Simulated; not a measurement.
# What r²SCAN and CCSD(T) cost for CH7BGeSi

CH7BGeSi has 11 atoms, and is taken here as neutral and with spin multiplicity 1. A run at the CCSD(T)/def2-SVP level (113 basis functions) took 7.5 s, on 2 threads of an Intel Xeon 6975P-C (Granite Rapids).

Neighbour distances include: B–Ge 2.06 Å, Si–C 1.91 Å, B–C 1.55 Å, Ge–H 1.61 Å. Single points, computed with an electronic-structure code. Each run used 2 threads of an Intel Xeon 6975P-C (Granite Rapids).
- PBE0 (def2-TZVPD, 234 functions; also forces): 5.7 s; energy −2433.15467 hartree, HOMO–LUMO gap 3.62 eV, dipole 1.23 D
- MP2 (def2-TZVPP, 250 functions; 16 frozen orbitals): 5.4 s; energy −2431.54050 hartree, correlation energy −0.63733 hartree
- CCSD(T) (def2-SVP, 113 functions; 16 frozen orbitals): 7.5 s; energy −2431.08052 hartree, correlation energy −0.61399 hartree

No ratio to PBE0/def2-TZVPD is drawn for MP2/def2-TZVPP or CCSD(T)/def2-SVP, since the runs differ in settings.

Another geometry was used too. Neighbour distances include: B–Ge 2.08 Å, Si–C 1.91 Å, B–C 1.55 Å, Ge–H 1.61 Å. Single point, computed with an electronic-structure code. Settings: def2-SVP (113 functions); no search from other starts. r²SCAN-D4 took 1.1 s on 2 threads of an Intel Xeon 6975P-C (Granite Rapids). Result: energy −2433.11521 hartree, HOMO–LUMO gap 2.05 eV.

The CCSD(T)/def2-SVP run was launched with `dft run input.yaml --threads 2 --pin off --max-ram 4350MiB --events-out events.jsonl --progress --plain --runs-dir runs`.

Each time is the wall time of a single run on a shared host, where other jobs can slow it. The program was a development build of December 2026, and later builds may differ in speed. Unless noted, its times include a search for a lower state from other starts. The results hold for the settings shown, and need not be converged.
